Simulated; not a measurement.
What LDA and CCSD(T) cost for CH7AlO2Si

CH7AlO2Si has 12 atoms, and is taken here as neutral and with spin multiplicity 1. A run at the CCSD(T)/def2-TZVPP level (275 basis functions) took 2.6 min, on 4 threads of an Arm Neoverse V2. Every run below took under five minutes.

Neighbour distances include: Si–O 1.71 Å, Al–O 1.75 to 1.99 Å, Si–C 1.88 Å, C–O 1.40 Å. Single points, run with an electronic-structure code. Each run used 4 threads of an Arm Neoverse V2.

Method        Basis                       Energy (hartree)  Correlation energy (hartree)  HOMO–LUMO gap (eV)  Dipole (D)  Wall time  Notes
LDA           def2-TZVPP (275 functions)  −721.18146        –                             4.03                –           1.4 s
revPBE-D4     def2-TZVPP (275 functions)  −724.71485        –                             4.20                –           2.0 s
B97M-V        def2-TZVPP (275 functions)  −724.70274        –                             4.77                –           10 s
r²SCAN-D4     def2-TZVPP (275 functions)  −724.72408        –                             4.85                4.36        4.9 s      also forces
CAM-B3LYP-D4  def2-TZVPP (275 functions)  −724.82745        –                             8.63                –           3.5 s
HSE06-D4      def2-TZVPP (275 functions)  −724.40668        –                             5.58                –           3.2 s
PBE0-D4       def2-TZVPP (275 functions)  −724.42959        –                             6.35                –           2.9 s
PBE-QIDH      def2-TZVPP (275 functions)  −724.22806        –                             –                   –           5.5 s      13 frozen orbitals
MP2           def2-QZVPP (521 functions)  −723.66534        −0.92313                      –                   –           22 s       13 frozen orbitals
RPA@PBE       def2-TZVPP (275 functions)  −724.07537        −1.42844                      –                   –           5.5 s      13 frozen orbitals
CCSD(T)       def2-TZVPP (275 functions)  −723.64873        −0.93278                      –                   –           2.6 min    13 frozen orbitals

On like hardware and at like settings, PBE-QIDH/def2-TZVPP took about 4.1 times as long as LDA/def2-TZVPP, RPA@PBE/def2-TZVPP about 4.1 times and CCSD(T)/def2-TZVPP about 120 times. No ratio to LDA/def2-TZVPP is drawn for r²SCAN-D4/def2-TZVPP or MP2/def2-QZVPP, since the runs differ in settings.

The CCSD(T)/def2-TZVPP run was launched with:
    dft run in.yaml --threads 4 --pin off --events-out ev --progress --plain --max-ram 10444MiB

Each time is the wall time of a single run on a host shared with other jobs, which makes it rough. The program was a development build of December 2026, and later builds may differ in speed. Unless noted, its times include a search for a lower state from other starts. Results belong to these settings; their convergence is not shown here.
